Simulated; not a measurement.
# Timings for C2H2BNa: PBE, CCSD(T) and more

C2H2BNa has 6 atoms, and is taken here as neutral and with spin multiplicity 1. A run at the CCSD(T)/def2-TZVPP level (153 basis functions) finished in 26 s, on 2 threads of an Arm Neoverse V2.

Neighbour distances include: Na–C 2.49 Å, C–C 1.26 Å, B–C 1.37 Å, Na–H 1.95 Å. Single points, run with an electronic-structure code. Settings: def2-TZVPP (153 functions). Hardware for each run: 2 threads of an Arm Neoverse V2.

| Method | Energy (hartree) | Correlation energy (hartree) | HOMO–LUMO gap (eV) | Wall time | Notes |
| --- | --- | --- | --- | --- | --- |
| PBE-D4 | −264.13767 | – | – | 3.8 s |  |
| r²SCAN-D4 | −264.29617 | – | – | 10 s |  |
| B3LYP-D4 | −264.42632 | – | – | 4.0 s |  |
| PBE0-D4 | −264.14802 | – | 0.88 | 3.9 s |  |
| ωB97M-V | −264.33103 | – | – | 6.0 s |  |
| CCSD(T) | −263.89401 | −0.61213 | – | 26 s | 4 frozen orbitals |

With matching settings and hardware, r²SCAN-D4 took about 2.7 times as long as PBE-D4, ωB97M-V about 1.6 times and CCSD(T) about 6.9 times.

The CCSD(T) run was launched with `dft run in.yaml --threads 2 --pin off --events-out ev --progress --plain --max-ram 4352MiB`.

Times are wall-clock times, each measured once on a shared host, where other jobs can slow it. The program was a development build of December 2026, and later builds may differ in speed. Unless noted, its times include a search for a lower state from other starts. Results belong to these settings; their convergence is not shown here.
